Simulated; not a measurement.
# AlSi2SbH: results and run times by method

AlSi2SbH has 5 atoms, and is taken here with a charge of +1 and with spin multiplicity 1. A run at the r²SCAN-D4/def2-SVP level (85 basis functions) took 2.2 s, on 1 thread of an Intel Xeon 6975P-C (Granite Rapids). Every run below took under ten seconds.

Neighbour distances: Al–Sb 2.57 Å, Si–Si 2.23 Å, Al–Si 2.44 Å, Al–H 1.67 Å. Single points, run with an electronic-structure code. Hardware for each run: 1 thread of an Intel Xeon 6975P-C (Granite Rapids).
- r²SCAN-D4 (def2-SVP, 85 functions; no search from other starts; core potential): 2.2 s; energy −1061.60453 hartree
- HF (STO-3G, 55 functions): 3.3 s; energy −7061.76872 hartree

No ratio is drawn from the two times, since the runs differ in settings.

The r²SCAN-D4/def2-SVP run was launched with `dft run input.yaml --threads 1 --pin off --max-ram 2610MiB --events-out events.jsonl --progress --plain --runs-dir runs`.

Each time is the wall time of a single run on a host shared with other jobs, which makes it rough. The program was a development build of December 2026, and later builds may differ in speed. Unless noted, its times include a search for a lower state from other starts. The results hold for the settings shown, and need not be converged.
